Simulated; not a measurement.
# Si215O at 3 levels of theory: results, times and hardware

The system is a supercell of composition Si215O with a charge of −1 per cell. A run at the HSE06 level (216 atoms, 1×1×1 shifted k mesh) needed 12 min, on one NVIDIA GB300 GPU and 8 threads of an Arm Neoverse V2.

Cell: 216 atoms, edges of 16.298 Å, angles of 90°, 20.04 Å³ per atom. Single points with forces, populations and analysis of states, run with an electronic-structure code. Settings: a 1×1×1 shifted k mesh; spin-polarised; symmetry off.
- PBE (plane waves to 420 eV with PAW): 55 s on one NVIDIA H100 GPU and 4 threads of an AMD EPYC 7R13 (Zen 3); gap 0.24 eV, largest force 0.121 eV/Å, net moment 1.00 μB
- r²SCAN (plane waves to 500 eV with PAW): 85 s on one NVIDIA H100 GPU and 4 threads of an AMD EPYC 7R13 (Zen 3); gap 0.45 eV, largest force 0.248 eV/Å, net moment 1.00 μB
- HSE06 (plane waves to 420 eV with PAW): 12 min on one NVIDIA GB300 GPU and 8 threads of an Arm Neoverse V2; gap 0.72 eV, largest force 0.343 eV/Å, net moment 1.00 μB

No ratio to PBE is drawn for r²SCAN or HSE06, since the runs differ in hardware or settings. The gap is 0.48 eV wider with HSE06 than with PBE.

The HSE06 run was launched with `dft run in.yaml --threads 8 --pin off --max-ram 118750MiB --runs-dir r --events-out ev --progress --plain --backend cuda --devices 0,`.

Times are wall-clock times, each measured once on a shared host, where other jobs can slow it. Other jobs may have used the GPU too. The program was a development build of December 2026, and later builds may differ in speed. With spin, its times can include a search for a lower state. Gaps lie between the cell's highest filled and lowest empty level on the k mesh. Results belong to these settings; their convergence is not shown here.
